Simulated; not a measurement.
# What PBE0 and CCSD(T) cost for CH6InSi

CH6InSi has 9 atoms, and is taken here with a charge of −1 and with spin multiplicity 1. A run at the CCSD(T)/def2-SVPD level (124 basis functions) took 43 s, on 2 threads of an Intel Xeon at 2.5 GHz (Skylake/Cascade Lake). Every run below took under a minute.

Neighbour distances include: In–Si 3.11 Å, Si–C 1.95 Å, In–H 1.88 Å, Si–H 1.58 Å. Single points, run with an electronic-structure code. Settings: core potential. Each run used 2 threads of an Intel Xeon at 2.5 GHz (Skylake/Cascade Lake).

| Method | Basis | Energy (hartree) | Correlation energy (hartree) | HOMO–LUMO gap (eV) | Wall time | Notes |
| --- | --- | --- | --- | --- | --- | --- |
| PBE0 | def2-TZVPD (190 functions) | −521.18999 | – | 3.47 | 14 s | also forces |
| MP2 | def2-TZVPPD (243 functions) | −520.11999 | −0.62182 | – | 22 s | 10 frozen orbitals |
| CCSD(T) | def2-SVPD (124 functions) | −519.79482 | −0.44649 | – | 43 s | 10 frozen orbitals |

No ratio to PBE0/def2-TZVPD is drawn for MP2/def2-TZVPPD or CCSD(T)/def2-SVPD, since the runs differ in settings.

The CCSD(T)/def2-SVPD run was launched with `dft run input.yaml --threads 2 --pin off --max-ram 4350MiB --events-out events.jsonl --progress --plain --runs-dir runs`.

Each time is the wall time of a single run on a shared host, where other jobs can slow it. The program was a development build of December 2026, and later builds may differ in speed. Unless noted, its times include a search for a lower state from other starts. Results belong to these settings; their convergence is not shown here.
